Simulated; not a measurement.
# The cost of calculations on TaAl3

The system is a crystal of composition TaAl3. A relaxation of cell and atoms at the r²SCAN level (4 atoms, 12×12×12 k mesh) needed 21 s, on 1 thread of an Intel Xeon 6975P-C (Granite Rapids). Every run below took under a minute.

Starting cell: 4 atoms, space group Pm-3m, edges of 3.965 Å, angles of 90°, 15.59 Å³ per atom. Relaxations of cell and atoms, computed with an electronic-structure code. Settings: a 12×12×12 k mesh; no spin polarisation.

| Method | Basis | Relaxed volume (Å³/atom) | Gap (eV) | Wall time | Hardware | Notes |
| --- | --- | --- | --- | --- | --- | --- |
| PBE | PAW, 420 eV | 16.00 | none | 7.2 s | 1 thread, AMD EPYC 9B45 (Zen 5) |  |
| r²SCAN | PAW, 500 eV | 15.66 | none | 21 s | 1 thread, Intel Xeon 6975P-C (Granite Rapids) | also fields on a grid |

No cost ratio is given, since the runs differ in hardware and settings.

The r²SCAN run was launched with `dft run input.yaml --threads 1 --pin off --max-ram 3072MiB --backend cpu --events-out ev --progress --plain --runs-dir out`.

Each time is the wall time of a single run on a host shared with other jobs, which makes it rough. The times of the program are those of a development build of December 2026. The results hold for the settings shown, and need not be converged.
